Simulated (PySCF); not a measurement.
# Timings for C6H7BrO: KT3 and B3LYP

C6H7BrO (SMILES O=C1C=CCC(Br)C1) has 15 atoms, and is taken here as neutral and with spin multiplicity 1. A run at the B3LYP/def2-SVP level (165 basis functions) finished in 14 s in PySCF, on 1 thread of an Intel Xeon at 2.8 GHz.

Neighbour distances: C–Br 1.98 Å, C–O 1.21 Å, C–C 1.33 to 1.52 Å, C–H 1.08 to 1.10 Å. Single point, run with PySCF 2.14.0 (with in-house routines). Settings: def2-SVP (165 functions); density fitting; continuum solvent, dichloromethane. B3LYP took 14 s on 1 thread of an Intel Xeon at 2.8 GHz. Result: energy −2881.71876 hartree, HOMO–LUMO gap 5.27 eV, dipole 3.98 D.

The geometry is the same as above. NMR calculation, run with PySCF 2.14.0 (with in-house routines). Settings: pcSseg-1 (195 functions); density fitting; continuum solvent, dichloromethane. KT3 took 27 s on 1 thread of an Intel Xeon at 2.8 GHz. Result: mean C shielding 81.6 ppm, mean H shielding 27.45 ppm, HOMO–LUMO gap 3.44 eV.

Times are wall-clock times, each measured once on a host shared with other jobs, which makes it rough. Results belong to these settings; their convergence is not shown here.
